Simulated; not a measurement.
# What PBE and RPA@PBE cost for Ge9NH16

Ge9NH16 has 26 atoms, and is taken here as neutral and with spin multiplicity 2. A run at the RPA@PBE/def2-SVP level (382 basis functions) took 15 s, on one NVIDIA H100 GPU and 2 threads of an AMD EPYC 7R13 (Zen 3), building on an earlier run. Every run below took under a minute.

Neighbour distances: Ge–Ge 2.42 to 2.43 Å, Ge–N 1.86 Å, Ge–H 1.54 to 1.55 Å, N–H 1.02 Å. Single points, computed with an electronic-structure code. Settings: unrestricted; no search from other starts. Each run used one NVIDIA H100 GPU and 2 threads of an AMD EPYC 7R13 (Zen 3).

| Method | Basis | Energy (hartree) | Correlation energy (hartree) | Dipole (D) | Wall time | Notes |
| --- | --- | --- | --- | --- | --- | --- |
| PBE-D4 | def2-SVP (382 functions) | −18752.23178 | – | – | 11 s | started from an earlier run |
| r²SCAN-D4 | def2-TZVP (559 functions) | −18757.45489 | – | 0.94 | 18 s | density fitting; started from an earlier run; also forces |
| HF | 6-31G (284 functions) | −18739.01014 | – | – | 8.0 s |  |
| B3LYP-D4 | 6-31G (284 functions) | −18754.78253 | – | – | 14 s |  |
| PBE0-D4 | def2-SVP (382 functions) | −18752.74890 | – | – | 12 s | started from an earlier run |
| MP2 | def2-SVP (382 functions) | −18741.99098 | −2.24508 | – | 9.0 s | 82 frozen orbitals; started from an earlier run |
| RPA@PBE | def2-SVP (382 functions) | −18742.93154 | −3.39205 | – | 15 s | 82 frozen orbitals; started from an earlier run |

No ratio to PBE-D4/def2-SVP is drawn for the higher levels, because of different settings or a start from an earlier run.

The RPA@PBE/def2-SVP run was launched with `dft run in.yaml --threads 2 --pin off --events-out ev --progress --plain --max-ram 32768MiB --backend cuda --devices 0, --max-vram 18GiB`.

Each time is the wall time of a single run on a shared host, where other jobs can slow it. Other jobs may have used the GPU too. The times of the program are those of a development build of December 2026. Results belong to these settings; their convergence is not shown here.
